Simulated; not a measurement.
# SiPHF2 at 2 levels of theory: results, times and hardware

SiPHF2 (SMILES F.F[P][Si]) has 5 atoms, and is taken here as neutral and with spin multiplicity 1. A run at the r²SCAN-D4/def2-SVP level (69 basis functions) took 0.94 s, on 2 threads of an Arm Neoverse V2. Every run below took under ten seconds.

Neighbour distances: Si–P 2.15 Å, P–F 1.73 Å, F–H 0.95 Å. No bond of normal length joins SiPF and HF, which come within 1.68 Å. Single points, computed with an electronic-structure code. Hardware for each run: 2 threads of an Arm Neoverse V2.

| Method | Basis | Energy (hartree) | HOMO–LUMO gap (eV) | Wall time | Notes |
| --- | --- | --- | --- | --- | --- |
| r²SCAN-D4 | def2-SVP (69 functions) | −830.57388 | 1.67 | 0.94 s | no search from other starts |
| HF | STO-3G (29 functions) | −819.00021 | – | 0.12 s |  |

No cost ratio is given, since the runs differ in settings.

The r²SCAN-D4/def2-SVP run was launched with `dft run input.yaml --threads 2 --pin off --max-ram 4350MiB --events-out events.jsonl --progress --plain --runs-dir runs`.

Times are wall-clock times, each measured once on a host shared with other jobs, which makes it rough. The program was a development build of December 2026, and later builds may differ in speed. Unless noted, its times include a search for a lower state from other starts. Results belong to these settings; their convergence is not shown here.
